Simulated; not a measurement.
Timings for BeHBr: PBE, CCSDT(Q) and more

BeHBr has 3 atoms, and is taken here as neutral and with spin multiplicity 1. A run at the CCSDT(Q)/cc-pVTZ level (87 basis functions) took 29 s, on 1 thread of an Intel Xeon 6975P-C (Granite Rapids).

Neighbour distances: Be–Br 1.96 Å, Be–H 1.33 Å. The geometry need not be a minimum. Single points, computed with an electronic-structure code. Hardware for each run: 1 thread of an Intel Xeon 6975P-C (Granite Rapids).

Method               Basis                     Energy (hartree)  Correlation energy (hartree)  HOMO–LUMO gap (eV)  Dipole (D)  Wall time  Notes
PBE                  cc-pVTZ (87 functions)    −2589.17574       –                             6.30                –           0.57 s
r²SCAN               cc-pVTZ (87 functions)    −2589.57443       –                             –                   0.31        1.4 s      also forces
HF                   def2-SVPD (61 functions)  −2587.36777       –                             13.20               –           0.33 s
B3LYP                cc-pVTZ (87 functions)    −2589.64289       –                             –                   –           0.90 s
r²SCAN0              cc-pVTZ (87 functions)    −2589.57512       –                             –                   –           1.5 s
r²SCANh              cc-pVTZ (87 functions)    −2589.57455       –                             –                   –           1.3 s
B2PLYP               cc-pVTZ (87 functions)    −2589.16732       –                             –                   –           1.3 s      15 frozen orbitals
MP2                  def2-TZVP (73 functions)  −2587.89813       −0.20064                      –                   –           0.39 s     15 frozen orbitals
RPA@PBE              cc-pVTZ (87 functions)    −2588.10209       −0.37231                      –                   –           0.99 s     15 frozen orbitals
FIC-NEVPT4(SD)(4,5)  cc-pVDZ (46 functions)    −2587.84557       –                             –                   –           2.2 s      frozen core; no search from other starts
CCSD(T)              cc-pVTZ (87 functions)    −2587.98724       −0.23936                      –                   –           3.4 s      15 frozen orbitals; also forces
BCCD(T)              cc-pVTZ (87 functions)    −2587.98726       −0.23939                      –                   –           1.4 s      15 frozen orbitals
CCSDT(Q)             cc-pVTZ (87 functions)    −2587.98814       −0.24026                      –                   –           29 s       15 frozen orbitals

At the same numerical settings on the same kind of machine, B2PLYP/cc-pVTZ took about 0.85 times as long as r²SCAN0/cc-pVTZ, BCCD(T)/cc-pVTZ about as long and CCSDT(Q)/cc-pVTZ about 19 times. A ratio under one can come from fewer iterations or a quieter host. No ratio to r²SCAN0/cc-pVTZ is drawn for the other higher levels, because of different settings or a very short run. CCSDT(Q)/cc-pVTZ lies 0.90 millihartree below CCSD(T)/cc-pVTZ.

The CCSDT(Q)/cc-pVTZ run was launched with:
    dft run in.yaml --threads 1 --pin off --events-out ev --progress --plain --max-ram 2393MiB

Each time is the wall time of a single run on a host shared with other jobs, which makes it rough. The times of the program are those of a development build of December 2026. Unless noted, its times include a search for a lower state from other starts. The results hold for the settings shown, and need not be converged.
